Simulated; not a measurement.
# Timings for Al3F9: PBE, PBE0 and more

Al3F9 has 12 atoms, and is taken here as neutral and with spin multiplicity 3, which need not be its ground state. A run at the PBE0-D4/def2-TZVP level (390 basis functions) needed 40 s, on 4 threads of an Intel Xeon 6975P-C (Granite Rapids).

Neighbour distances: Al–F 1.64 to 1.79 Å. Single points, run with an electronic-structure code. Settings: def2-TZVP (390 functions); unrestricted; no search from other starts. Each one ran with 4 threads of an Intel Xeon 6975P-C (Granite Rapids).

| Method | Energy (hartree) | Wall time | Notes |
| --- | --- | --- | --- |
| PBE-D4 | −1625.60290 | 12 s | started from an earlier run |
| r²SCAN-D4 | −1626.41150 | 36 s | started from an earlier run |
| PBE0-D4 | −1625.60691 | 40 s |  |

No ratio to PBE-D4 is drawn for r²SCAN-D4 or PBE0-D4, because of different settings or a start from an earlier run.

The PBE0-D4 run was launched with `dft run in.yaml --threads 4 --pin off --events-out ev --progress --plain --max-ram 6963MiB`.

Times are wall-clock times, each measured once on a shared host, where other jobs can slow it. The times of the program are those of a development build of December 2026. The results hold for the settings shown, and need not be converged.
